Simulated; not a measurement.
# The cost of calculations on RbCdCl3

The system is a crystal of composition RbCdCl3. A run at the HSE06 level (5 atoms, 4×4×4 k mesh) needed 5.5 min, on 4 threads of an Intel Xeon at 2.5 GHz (Skylake/Cascade Lake). Every run below took under ten minutes.

Cell: 5 atoms, space group Pm-3m, edges of 5.212 Å, angles of 90°, 28.32 Å³ per atom. Single points with forces and stress, run with an electronic-structure code. Settings: no spin polarisation.

| Method | Basis | k mesh | Gap (eV) | Pressure (GPa) | Wall time | Hardware | Notes |
| --- | --- | --- | --- | --- | --- | --- | --- |
| PBE | PAW, 420 eV | 6×6×6 | 1.84 | 1.3 | 9.4 s | 4 threads, Intel Xeon at 2.5 GHz (Skylake/Cascade Lake) | also bands on a path |
| r²SCAN | PAW, 500 eV | 4×4×4 | 2.54 | 0.0 | 3.4 s | 2 threads, Arm Neoverse V2 |  |
| HSE06 | PAW, 420 eV | 4×4×4 | 3.20 | 0.5 | 5.5 min | 4 threads, Intel Xeon at 2.5 GHz (Skylake/Cascade Lake) | also bands on a path and fields on a grid |

No ratio to PBE is drawn for r²SCAN or HSE06, since the runs differ in hardware or settings.

The HSE06 run was launched with `dft run input.yaml --threads 4 --pin off --max-ram 4608MiB --backend cpu --events-out ev --progress --plain --runs-dir out`.

Times are wall-clock times, each measured once on a host shared with other jobs, which makes it rough. The program was a development build of December 2026, and later builds may differ in speed. Gaps are read on the k mesh, which can miss the band edges. Results belong to these settings; their convergence is not shown here.
